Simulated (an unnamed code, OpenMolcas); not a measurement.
Timings for BrF: PBE, RPA@PBE and more

BrF has 2 atoms, and is taken here as neutral and with spin multiplicity 3, which need not be its ground state. A run at the RPA@PBE/pcseg-4 level (212 basis functions) needed 30 s in the unnamed code, on 1 thread of an Arm Neoverse V1.

Neighbour distances: Br–F 2.07 Å. Single points, computed with the unnamed code. Settings: def2-QZVPP (146 functions); unrestricted. Each run used 1 thread of an Arm Neoverse V2.

Method   Energy (hartree)  Wall time  Notes
BLYP     −2674.01516       6.0 s
PBE      −2673.50760       6.0 s
B97M-V   −2673.46899       13 s
r²SCAN   −2673.91798       9.5 s
HF       −2671.83116       11 s
B3LYP    −2674.00442       3.1 s
PBE0     −2673.57586       4.2 s
ωB97M-V  −2673.79415       12 s
B2PLYP   −2673.50490       12 s       15 frozen orbitals

No ratio to PBE is drawn for the higher levels, because of searches for a lower state.

Another geometry was used too. Neighbour distances: Br–F 1.75 Å. Single point, run with the unnamed code. Settings: pcseg-4 (212 functions); unrestricted. RPA@PBE (10 frozen orbitals) took 30 s on 1 thread of an Arm Neoverse V1. Result: energy −2672.95864 hartree, correlation energy −1.22378 hartree.

Another geometry was used too. Neighbour distances: Br–F 1.80 Å. Single point, computed with OpenMolcas 26.06. Settings: 6-311G** (62 functions); restricted open-shell; CCSD(T) (10 frozen orbitals). Result: energy −2672.15152 hartree.

The RPA@PBE/pcseg-4 run was launched with:
    dft run molecule.yaml --threads 1 --pin off --max-ram 3480MiB --events-out events.jsonl --progress --plain --runs-dir runs

Times are wall-clock times, each measured once on a host shared with other jobs, which makes it rough. The times of the unnamed code are those of a development build of December 2026. Unless noted, its times include a search for a lower state from other starts. The results hold for the settings shown, and need not be converged.
